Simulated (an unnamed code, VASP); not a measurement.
# W15MnSe32 at 2 levels of theory: results, times and hardware

The system is a slab of composition W15MnSe32. A run at the HSE06 level (48 atoms, 1×1×1 k mesh) finished in 3.9 min in the unnamed code, on one NVIDIA GB300 GPU and 8 threads of an Arm Neoverse V2.

Cell: 48 atoms, edges of 13.081, 13.081 and 18.000 Å, angles of 90°, 90° and 120°. Single point with forces, populations and analysis of states, computed with the unnamed code. Settings: plane waves to 420 eV with PAW; a 1×1×1 k mesh; spin-polarised. HSE06 took 3.9 min on one NVIDIA GB300 GPU and 8 threads of an Arm Neoverse V2. Result: largest force 0.524 eV/Å.

At one k point in this cell, the results of HSE06 may be off. The forces show that the atoms are well away from equilibrium.

The cell is the same as above. Single point with forces, stress and populations, run with VASP 6.6.1. Settings: plane waves to 400 eV with PAW (Mn_pv, Se, W_sv); a 1×1×1 k mesh; spin-polarised. PBEsol on one NVIDIA H100 GPU and 4 MPI ranks on an AMD EPYC 7R13 (Zen 3). Result: largest force 0.094 eV/Å, net moment 1.00 μB.

Each time is the wall time of a single run on a host shared with other jobs, which makes it rough. Other jobs may have used the GPU too. The unnamed code was a development build of December 2026, and later builds may differ in speed. With spin, its times can include a search for a lower state. Results belong to these settings; their convergence is not shown here.
